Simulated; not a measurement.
What PBE and RPA@PBE cost for C10H8CrO3S

C10H8CrO3S has 23 atoms, and is taken here as neutral and with spin multiplicity 3, which need not be its ground state. A run at the RPA@PBE/def2-TZVP level (533 basis functions) took 7.5 s, on one NVIDIA H100 GPU and 2 threads of an AMD EPYC 7R13 (Zen 3), building on an earlier run. Every run below took under a minute.

Neighbour distances include: Cr–C 1.86 to 2.33 Å, C–S 1.75 to 1.81 Å, C–O 1.16 to 1.17 Å, C–C 1.39 to 1.46 Å. Single points, computed with an electronic-structure code. Settings: def2-TZVP (533 functions); unrestricted; no search from other starts; started from an earlier run. Hardware for each run: one NVIDIA H100 GPU and 2 threads of an AMD EPYC 7R13 (Zen 3).

Method      Energy (hartree)  Correlation energy (hartree)  Wall time  Notes
LDA         −2045.81374       –                             5.5 s      density fitting
PBE-D4      −2053.44880       –                             6.0 s      density fitting
r²SCAN-D4   −2054.14535       –                             8.5 s      density fitting
PBE0-D4     −2053.44505       –                             4.3 s      density fitting
r²SCANh-D4  −2054.07099       –                             11 s       density fitting
PBE-QIDH    −2053.07692       –                             13 s       23 frozen orbitals; density fitting
MP2         −2051.79631       −2.93404                      11 s       23 frozen orbitals
RPA@PBE     −2053.18471       −4.59666                      7.5 s      23 frozen orbitals

No ratio to PBE-D4 is drawn for the higher levels, because of different settings or a start from an earlier run. ⟨S²⟩ of the unrestricted determinant reaches 3.10, against 2.00 for a pure spin state.

The RPA@PBE run was launched with:
    dft run in.yaml --threads 2 --pin off --events-out ev --progress --plain --max-ram 22528MiB --backend cuda --devices 0, --max-vram 18GiB

Times are wall-clock times, each measured once on a host shared with other jobs, which makes it rough. Other jobs may have used the GPU too. The times of the program are those of a development build of December 2026. Results belong to these settings; their convergence is not shown here.
